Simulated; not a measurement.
C2H6OS at 9 levels of theory: results, times and hardware

C2H6OS has 10 atoms, and is taken here with a charge of +1 and with spin multiplicity 2. A run at the MP2/def2-QZVPP level (413 basis functions) needed 31 s, on 4 threads of an Arm Neoverse V2.

Neighbour distances include: C–S 1.74 Å, C–O 1.36 Å, C–C 1.63 Å, S–H 1.35 Å. Single points, computed with an electronic-structure code. Settings: unrestricted. Hardware for each run: 4 threads of an Arm Neoverse V2.

Method     Basis                       Energy (hartree)  Correlation energy (hartree)  Wall time  Notes
LDA        def2-TZVPP                  −550.31425        –                             1.6 s
PBE-D4     def2-TZVPP                  −552.62830        –                             2.9 s
r²SCAN-D4  def2-TZVPP                  −552.86663        –                             6.5 s
B3LYP-D4   def2-TZVPP                  −553.00608        –                             3.9 s
PBE0-D4    def2-SVP (90 functions)     −552.34316        –                             1.4 s
ωB97M-V    def2-TZVPP                  −552.87374        –                             12 s
B2PLYP     def2-TZVPP                  −552.71711        –                             8.0 s      8 frozen orbitals
MP2        def2-QZVPP (413 functions)  −552.18471        −0.78510                      31 s       8 frozen orbitals
CCSD(T)    def2-TZVPP                  −552.19034        −0.80943                      4.7 min    8 frozen orbitals

No ratio to PBE-D4/def2-TZVPP is drawn for the higher levels, because of different settings or searches for a lower state.

The MP2/def2-QZVPP run was launched with:
    dft run input.yaml --threads 4 --pin off --max-ram 10240MiB --backend cpu --events-out ev --progress --plain --runs-dir out

Each time is the wall time of a single run on a shared host, where other jobs can slow it. The times of the program are those of a development build of December 2026. Unless noted, its times include a search for a lower state from other starts. The results hold for the settings shown, and need not be converged.
